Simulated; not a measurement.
# The cost of calculations on C2H7AlO2

C2H7AlO2 has 12 atoms, and is taken here as neutral and with spin multiplicity 1. A run at the CCSD(T)/def2-TZVPP level (264 basis functions) finished in 3.3 min, on 4 threads of an Arm Neoverse V1. Every run below took under five minutes.

Neighbour distances include: Al–O 1.93 Å, Al–C 1.96 Å, C–O 1.43 to 1.51 Å, C–C 1.49 Å. Single points, run with an electronic-structure code. Hardware for each run: 4 threads of an Arm Neoverse V1.

| Method | Basis | Energy (hartree) | Correlation energy (hartree) | HOMO–LUMO gap (eV) | Dipole (D) | Wall time | Notes |
| --- | --- | --- | --- | --- | --- | --- | --- |
| PBE-D4 | def2-TZVPP (264 functions) | −472.97586 | – | 5.09 | 3.06 | 2.9 s | also forces |
| r²SCAN-D4 | def2-TZVPP (264 functions) | −473.22899 | – | 5.77 | 3.10 | 6.0 s | also forces |
| B3LYP-D4 | def2-TZVPP (264 functions) | −473.42020 | – | 6.73 | 3.05 | 5.5 s | also forces |
| PBE0-D4 | def2-TZVPP (264 functions) | −473.01019 | – | 7.16 | – | 3.3 s |  |
| ωB97X-V | def2-TZVPP (264 functions) | −473.26660 | – | 11.43 | – | 9.0 s |  |
| B2PLYP | def2-TZVPP (264 functions) | −473.08714 | – | – | – | 6.5 s | 9 frozen orbitals |
| MP2 | def2-QZVPP (508 functions) | −472.52501 | −0.97927 | – | – | 28 s | 9 frozen orbitals |
| CCSD(T) | def2-TZVPP (264 functions) | −472.51247 | −0.98484 | – | – | 3.3 min | 9 frozen orbitals |

On like hardware and at like settings, r²SCAN-D4/def2-TZVPP took about 2.1 times as long as PBE-D4/def2-TZVPP, and B3LYP-D4/def2-TZVPP about 1.9 times. No ratio to PBE-D4/def2-TZVPP is drawn for the other higher levels, since the runs differ in settings.

The CCSD(T)/def2-TZVPP run was launched with `dft run in.yaml --threads 4 --pin off --events-out ev --progress --plain --max-ram 10444MiB`.

Each time is the wall time of a single run on a host shared with other jobs, which makes it rough. The program was a development build of December 2026, and later builds may differ in speed. Unless noted, its times include a search for a lower state from other starts. Results belong to these settings; their convergence is not shown here.
